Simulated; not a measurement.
# C12H22N2O4V: results and run times by method

C12H22N2O4V has 41 atoms, and is taken here as neutral and with spin multiplicity 2. A run at the RPA@PBE/def2-SVP level (393 basis functions) needed 18 s, on one NVIDIA H100 GPU and 2 threads of an AMD EPYC 7R13 (Zen 3), building on an earlier run. Every run below took under a minute.

Neighbour distances include: V–O 1.89 to 1.95 Å, V–N 2.20 Å, C–O 1.31 Å, C–N 1.47 Å. Single points, computed with an electronic-structure code. Settings: unrestricted; no search from other starts. Hardware for each run: one NVIDIA H100 GPU and 2 threads of an AMD EPYC 7R13 (Zen 3).

| Method | Basis | Energy (hartree) | Correlation energy (hartree) | Wall time | Notes |
| --- | --- | --- | --- | --- | --- |
| PBE-D4 | def2-TZVP (735 functions) | −1824.21036 | – | 10 s | density fitting; started from an earlier run |
| r²SCAN-D4 | def2-TZVP (735 functions) | −1824.96255 | – | 14 s | density fitting; started from an earlier run |
| HF | STO-3G (130 functions) | −1797.89795 | – | 4.9 s |  |
| PBE0-D4 | def2-TZVP (735 functions) | −1824.24607 | – | 21 s | density fitting; started from an earlier run |
| ωB97X-V | def2-TZVP (735 functions) | −1825.02556 | – | 31 s | density fitting; started from an earlier run |
| B2PLYP | def2-TZVP (735 functions) | −1824.50096 | – | 19 s | 23 frozen orbitals; density fitting; started from an earlier run |
| MP2 | def2-SVP (393 functions) | −1820.80759 | −2.95592 | 9.0 s | 23 frozen orbitals; started from an earlier run |
| RPA@PBE | def2-SVP (393 functions) | −1822.39992 | −4.89944 | 18 s | 23 frozen orbitals; started from an earlier run |

No ratio to PBE-D4/def2-TZVP is drawn for the higher levels, because of different settings or a start from an earlier run. ⟨S²⟩ of the unrestricted determinant reaches 2.27, against 0.75 for a pure spin state. A busy host probably lengthened the run of PBE0-D4/def2-TZVP.

The RPA@PBE/def2-SVP run was launched with `dft run in.yaml --threads 2 --pin off --events-out ev --progress --plain --max-ram 32768MiB --backend cuda --devices 0, --max-vram 18GiB`.

Each time is the wall time of a single run on a shared host, where other jobs can slow it. Other jobs may have used the GPU too. The times of the program are those of a development build of December 2026. Results belong to these settings; their convergence is not shown here.
